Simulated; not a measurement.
# BH5O3: results and run times by method

BH5O3 has 9 atoms, and is taken here as neutral and with spin multiplicity 1. A run at the CCSD(T)/def2-TZVPP level (194 basis functions) took 29 s, on 4 threads of an Intel Xeon Platinum 8259CL (Cascade Lake). Every run below took under a minute.

Neighbour distances: B–O 1.36 to 1.37 Å, O–H 0.96 Å, H–H 0.75 Å. No bond of normal length joins BH3O3 and H2, which come within 2.23 Å. The geometry need not be a minimum. Single points, computed with an electronic-structure code. Hardware for each run: 4 threads of an Intel Xeon Platinum 8259CL (Cascade Lake).

| Method | Basis | Energy (hartree) | Correlation energy (hartree) | HOMO–LUMO gap (eV) | Wall time | Notes |
| --- | --- | --- | --- | --- | --- | --- |
| LDA | def2-TZVPP (194 functions) | −251.85727 | – | – | 0.75 s |  |
| PBE-D4 | def2-TZVPP (194 functions) | −253.50099 | – | – | 1.0 s |  |
| B97M-V | def2-TZVPP (194 functions) | −253.72550 | – | – | 3.6 s |  |
| r²SCAN-D4 | def2-TZVPP (194 functions) | −253.65835 | – | – | 1.6 s |  |
| HF | STO-3G (25 functions) | −248.90542 | – | – | 0.10 s |  |
| B3LYP-D4 | def2-TZVPP (194 functions) | −253.80441 | – | – | 1.4 s |  |
| PBE0-D4 | def2-TZVPP (194 functions) | −253.50847 | – | 9.98 | 1.4 s |  |
| ωB97M-V | def2-TZVPP (194 functions) | −253.69962 | – | – | 4.0 s |  |
| B2PLYP | def2-TZVPP (194 functions) | −253.61684 | – | – | 2.6 s | 4 frozen orbitals |
| MP2 | def2-QZVPP (378 functions) | −253.37343 | −0.91407 | – | 10 s | 4 frozen orbitals |
| RPA@PBE | def2-TZVPP (194 functions) | −253.71886 | −1.31622 | – | 2.5 s | 4 frozen orbitals |
| CCSD(T) | def2-TZVPP (194 functions) | −253.33914 | −0.89252 | – | 29 s | 4 frozen orbitals |

At the same numerical settings on the same kind of machine, B2PLYP/def2-TZVPP took about 2.6 times as long as PBE-D4/def2-TZVPP, RPA@PBE/def2-TZVPP about 2.5 times and CCSD(T)/def2-TZVPP about 29 times. No ratio to PBE-D4/def2-TZVPP is drawn for MP2/def2-QZVPP, since the runs differ in settings.

The CCSD(T)/def2-TZVPP run was launched with `dft run in.yaml --threads 4 --pin off --events-out ev --progress --plain --max-ram 9574MiB`.

Times are wall-clock times, each measured once on a host shared with other jobs, which makes it rough. The times of the program are those of a development build of December 2026. Unless noted, its times include a search for a lower state from other starts. The results hold for the settings shown, and need not be converged.
